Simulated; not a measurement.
# The cost of calculations on GaAlH

GaAlH has 3 atoms, and is taken here with a charge of +1 and with spin multiplicity 5, which need not be its ground state. A run at the full CI/cc-pVDZ level (50 basis functions) took 1.7 min, on 1 thread of an AMD EPYC 7R13 (Zen 3). Every run below took under five minutes.

Neighbour distances: Ga–Al 2.34 Å, Al–H 1.58 Å. Single points, run with an electronic-structure code.

| Method | Basis | Energy (hartree) | Correlation energy (hartree) | Wall time | Hardware | Notes |
| --- | --- | --- | --- | --- | --- | --- |
| LDA | cc-pVTZ (91 functions) | −2163.31285 | – | 2.3 s | 1 thread, Arm Neoverse V1 | unrestricted |
| PBE | cc-pVTZ (91 functions) | −2166.98814 | – | 4.9 s | 1 thread, Arm Neoverse V1 | unrestricted |
| r²SCAN | cc-pVTZ (91 functions) | −2167.38346 | – | 12 s | 1 thread, Arm Neoverse V1 | unrestricted |
| HF | cc-pVTZ (91 functions) | −2165.36789 | – | 1.6 s | 1 thread, Arm Neoverse V1 | unrestricted |
| B3LYP | cc-pVTZ (91 functions) | −2167.47680 | – | 3.8 s | 1 thread, Arm Neoverse V1 | unrestricted |
| PBE0 | cc-pVTZ (91 functions) | −2167.04900 | – | 3.7 s | 1 thread, Arm Neoverse V1 | unrestricted |
| ωB97M-V | cc-pVTZ (91 functions) | −2167.27330 | – | 13 s | 1 thread, Arm Neoverse V1 | unrestricted |
| B2PLYP | cc-pVTZ (91 functions) | −2166.87763 | – | 6.0 s | 1 thread, Arm Neoverse V1 | 19 frozen orbitals; unrestricted |
| MP2 | aug-cc-pVDZ (72 functions) | −2165.33627 | −0.04946 | 1.7 s | 1 thread, Arm Neoverse V1 | 19 frozen orbitals; unrestricted |
| RPA@PBE | cc-pVTZ (91 functions) | −2165.52633 | −0.21658 | 6.5 s | 1 thread, Arm Neoverse V1 | 19 frozen orbitals; unrestricted |
| FIC-NEVPT4(SD)(6,6) | STO-3G (28 functions) | −2140.46030 | – | 3.8 s | 1 thread, Arm Neoverse V1 | frozen core; restricted open-shell |
| CCSD(T) | cc-pVTZ (91 functions) | −2165.45158 | −0.08369 | 17 s | 1 thread, Arm Neoverse V1 | 19 frozen orbitals; unrestricted |
| CCSDT(Q) | cc-pVTZ (91 functions) | −2165.45406 | −0.08617 | 86 s | 1 thread, Arm Neoverse V1 | 19 frozen orbitals; unrestricted |
| CCSDTQ | cc-pVDZ (50 functions) | −2165.36118 | −0.07732 | 10 s | 1 × NVIDIA H100 + 2 threads, AMD EPYC 7R13 (Zen 3) | 19 frozen orbitals; unrestricted |
| full CI | cc-pVDZ (50 functions) | −2165.36036 | – | 1.7 min | 1 thread, AMD EPYC 7R13 (Zen 3) | 19 frozen orbitals; restricted open-shell |

No ratio to PBE/cc-pVTZ is drawn for the higher levels, because of different hardware or settings or searches for a lower state. CCSDT(Q)/cc-pVTZ lies 2.48 millihartree below CCSD(T)/cc-pVTZ. The T1 diagnostic reaches 0.088, so coupled cluster is less dependable here than usual.

The full CI/cc-pVDZ run was launched with `dft run in.yaml --threads 1 --pin off --events-out ev --progress --plain --max-ram 4096MiB --backend cpu`.

Each time is the wall time of a single run on a shared host, where other jobs can slow it. Other jobs may have used the GPU too. The program was a development build of December 2026, and later builds may differ in speed. Unless noted, its times include a search for a lower state from other starts. Results belong to these settings; their convergence is not shown here.
